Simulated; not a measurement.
# What HF and r²SCAN cost for GeSiH3Br

GeSiH3Br has 6 atoms, and is taken here as neutral and with spin multiplicity 1. A run at the r²SCAN-D4/def2-SVP level (97 basis functions) needed 1.7 s, on 2 threads of an Intel Xeon Platinum 8259CL (Cascade Lake). Every run below took under ten seconds.

Neighbour distances: Ge–Br 2.41 Å, Ge–Si 2.45 Å, Si–H 1.53 Å. No bond of normal length joins GeSiHBr, H and H, which come within 0.80 Å. Single points, computed with an electronic-structure code. Each one ran with 2 threads of an Intel Xeon Platinum 8259CL (Cascade Lake).

| Method | Basis | Energy (hartree) | HOMO–LUMO gap (eV) | Wall time | Notes |
| --- | --- | --- | --- | --- | --- |
| r²SCAN-D4 | def2-SVP (97 functions) | −4941.68070 | 1.45 | 1.7 s | no search from other starts |
| HF | STO-3G (48 functions) | −4883.64794 | – | 0.40 s |  |

No ratio is drawn from the two times, since the runs differ in settings.

The r²SCAN-D4/def2-SVP run was launched with `dft run input.yaml --threads 2 --pin off --max-ram 4350MiB --events-out events.jsonl --progress --plain --runs-dir runs`.

Each time is the wall time of a single run on a host shared with other jobs, which makes it rough. The program was a development build of December 2026, and later builds may differ in speed. Unless noted, its times include a search for a lower state from other starts. The results hold for the settings shown, and need not be converged.
